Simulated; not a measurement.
# The cost of calculations on Ta2SiN2

The system is a periodic cell of composition Ta2SiN2. A run at the r²SCAN level (5 atoms, 10×10×10 k mesh) took 1.7 min, on 1 thread of an Intel Xeon at 2.5 GHz (Skylake/Cascade Lake). Every run below took under ten minutes.

Cell: 5 atoms, edges of 7.711, 7.705 and 2.926 Å, angles of 79.2°, 79° and 21.9°, 12.72 Å³ per atom. Single points with forces and stress, computed with an electronic-structure code. Settings: a 10×10×10 k mesh; no spin polarisation. Each one ran with 1 thread of an Intel Xeon at 2.5 GHz (Skylake/Cascade Lake).

| Method | Basis | Gap (eV) | Pressure (GPa) | Largest force (eV/Å) | Wall time | Notes |
| --- | --- | --- | --- | --- | --- | --- |
| PBE | PAW, 420 eV | none | 0.0 | 0.001 | 5.4 min | also bands on a path, DOS, Bader charges, populations and fields on a grid |
| r²SCAN | PAW, 500 eV | none | −3.9 | 0.319 | 1.7 min |  |

No ratio is drawn from the two times, since the runs differ in settings.

The r²SCAN run was launched with `dft run input.yaml --threads 1 --pin off --max-ram 2560MiB --backend cpu --events-out ev --progress --plain --runs-dir out`.

Each time is the wall time of a single run on a host shared with other jobs, which makes it rough. The times of the program are those of a development build of December 2026. The results hold for the settings shown, and need not be converged.
